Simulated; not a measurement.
# The cost of calculations on Rb2GeF6

The system is a crystal of composition Rb2GeF6. A relaxation of cell and atoms at the r²SCAN+rVV10 level (9 atoms, 6×6×6 k mesh) took 4.1 min, on 4 threads of an Arm Neoverse V2. Every run below took under ten minutes.

Starting cell: 9 atoms, space group I-42m, edges of 9.342 Å, angles of 148.1°, 148.1° and 45.7°, 25.19 Å³ per atom. Relaxation of cell and atoms, computed with an electronic-structure code. Settings: plane waves to 500 eV with PAW; a 6×6×6 k mesh; no spin polarisation. r²SCAN+rVV10 took 4.1 min on 4 threads of an Arm Neoverse V2. Result: relaxed volume 21.66 Å³/atom, gap 2.31 eV.

Starting cell: 9 atoms, space group I-42m, edges of 8.153 Å, angles of 149.5°, 149.5° and 43.7°, 15.47 Å³ per atom. Relaxation of cell and atoms, run with an electronic-structure code. Further output: fields on a grid. Settings: plane waves to 420 eV with PAW; an 8×8×8 k mesh; no spin polarisation. PBEsol took 5.0 min on 4 threads of an Arm Neoverse V2. Result: relaxed volume 25.19 Å³/atom, gap 1.42 eV.

The r²SCAN+rVV10 run was launched with `dft run input.yaml --threads 4 --pin off --max-ram 4608MiB --backend cpu --events-out ev --progress --plain --runs-dir out`.

Each time is the wall time of a single run on a host shared with other jobs, which makes it rough. The times of the program are those of a development build of December 2026. Gaps are read on the k mesh, which can miss the band edges. Results belong to these settings; their convergence is not shown here.
